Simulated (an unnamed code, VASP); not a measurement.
# Timings for PbI4: r²SCAN

The system is a slab of composition PbI4. A relaxation of the atoms at the r²SCAN level (5 atoms, 6×6×1 k mesh) needed 4.2 min in the unnamed code, on 1 thread of an Intel Xeon Platinum 8488C (Sapphire Rapids).

Cell: 5 atoms, edges of 4.553, 4.553 and 25.175 Å, angles of 90°, 90° and 120°. Single point with forces, stress and populations, run with VASP 6.6.1. Settings: plane waves to 400 eV with PAW (I, Pb_d); a 6×6×1 k mesh; noncollinear spin; PBE-D3(BJ)+SOC. Result: largest force 0.076 eV/Å.

Another structure of this composition, at the start: 5 atoms, edges of 4.634, 4.634 and 25.875 Å, angles of 90°, 90° and 120°. Relaxation of the atoms, computed with the unnamed code. Further output: fields on a grid. Settings: plane waves to 500 eV with PAW; a 6×6×1 k mesh; no spin polarisation. r²SCAN took 4.2 min on 1 thread of an Intel Xeon Platinum 8488C (Sapphire Rapids). Result: no gap.

The r²SCAN run was launched with `dft run input.yaml --threads 1 --pin off --max-ram 3072MiB --backend cpu --events-out ev --progress --plain --runs-dir out`.

Times are wall-clock times, each measured once on a host shared with other jobs, which makes it rough. The times of the unnamed code are those of a development build of December 2026. The results hold for the settings shown, and need not be converged.
